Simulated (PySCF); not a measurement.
# The cost of calculations on YbPH3

YbPH3 has 5 atoms, and is taken here with a charge of +2 and with spin multiplicity 1. A run at the CAM-B3LYP level (64 basis functions) took 2.0 s in PySCF, on 2 threads of an Arm Neoverse V2, building on an earlier run. Every run below took under ten seconds.

Neighbour distances: Yb–P 3.05 Å, P–H 1.42 Å. Single points with forces, computed with PySCF 2.14.0. Settings: Yb lcecp-0-SVP with ECP60, P def2-SVP, H def2-SVP (64 functions); density fitting; 14 f electrons in the core, outside the multiplicity; started from an earlier run. Each run used 2 threads of an Arm Neoverse V2.
- revPBE: 1.7 s; energy −375.39690 hartree, HOMO–LUMO gap 4.05 eV
- CAM-B3LYP: 2.0 s; energy −375.38674 hartree, HOMO–LUMO gap 7.72 eV

No ratio is drawn from the two times, because of a start from an earlier run.

The CAM-B3LYP run was launched with `OMP_NUM_THREADS=2 python run.py`.

Times are wall-clock times, each measured once on a shared host, where other jobs can slow it. The results hold for the settings shown, and need not be converged.
